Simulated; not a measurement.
# How long does B3LYP take for CH5ClGeSe?

CH5ClGeSe (SMILES [CH3][GeH]([Cl])[SeH]) has 9 atoms, and is taken here as neutral and with spin multiplicity 3, which need not be its ground state. A run at the B3LYP/cc-pVTZ level (220 basis functions) needed 37 s, on 4 threads of an Arm Neoverse V1. Every run below took under a minute.

Neighbour distances include: Ge–Se 2.35 Å, Ge–Cl 2.17 Å, Ge–C 1.94 Å, Se–H 1.47 Å. Single point, computed with an electronic-structure code. Settings: cc-pVTZ (220 functions); restricted open-shell; density fitting; scalar-relativistic. B3LYP took 37 s on 4 threads of an Arm Neoverse V1. Result: energy −5020.33594 hartree.

Another geometry was used too. Neighbour distances include: Ge–Se 2.36 Å, Ge–Cl 2.15 Å, Ge–C 1.97 Å, Se–H 1.48 Å. The geometry need not be a minimum. Single point with forces, run with an electronic-structure code. Settings: ANO-RCC-VTZP (220 functions); unrestricted; density fitting. ωB97 took 40 s on 4 threads of an Arm Neoverse V1. Result: energy −5031.80421 hartree, dipole 3.45 D.

The B3LYP/cc-pVTZ run was launched with `dft run in.yaml --threads 4 --pin off --events-out ev --progress --plain --max-ram 10444MiB`.

Each time is the wall time of a single run on a shared host, where other jobs can slow it. The program was a development build of December 2026, and later builds may differ in speed. Unless noted, its times include a search for a lower state from other starts. The results hold for the settings shown, and need not be converged.
